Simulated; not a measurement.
# How long does r²SCAN take for GaAlSiH4?

GaAlSiH4 has 7 atoms, and is taken here as neutral and with spin multiplicity 1. A run at the r²SCAN-D4/def2-SVP level (88 basis functions) finished in 5.1 s, on 1 thread of an Arm Neoverse N1. Every run below took under ten seconds.

Neighbour distances: Ga–Si 2.51 Å, Ga–Al 2.61 Å, Si–H 1.58 Å, Al–H 1.57 to 1.65 Å. Single points, computed with an electronic-structure code. Each one ran with 1 thread of an Arm Neoverse N1.

| Method | Basis | Energy (hartree) | HOMO–LUMO gap (eV) | Wall time | Notes |
| --- | --- | --- | --- | --- | --- |
| r²SCAN-D4 | def2-SVP (88 functions) | −2458.58523 | 0.60 | 5.1 s | no search from other starts |
| HF | STO-3G (40 functions) | −2427.64770 | – | 3.6 s |  |

No cost ratio is given, since the runs differ in settings.

The r²SCAN-D4/def2-SVP run was launched with `dft run input.yaml --threads 1 --pin off --max-ram 2610MiB --events-out events.jsonl --progress --plain --runs-dir runs`.

Each time is the wall time of a single run on a shared host, where other jobs can slow it. The times of the program are those of a development build of December 2026. Unless noted, its times include a search for a lower state from other starts. Results belong to these settings; their convergence is not shown here.
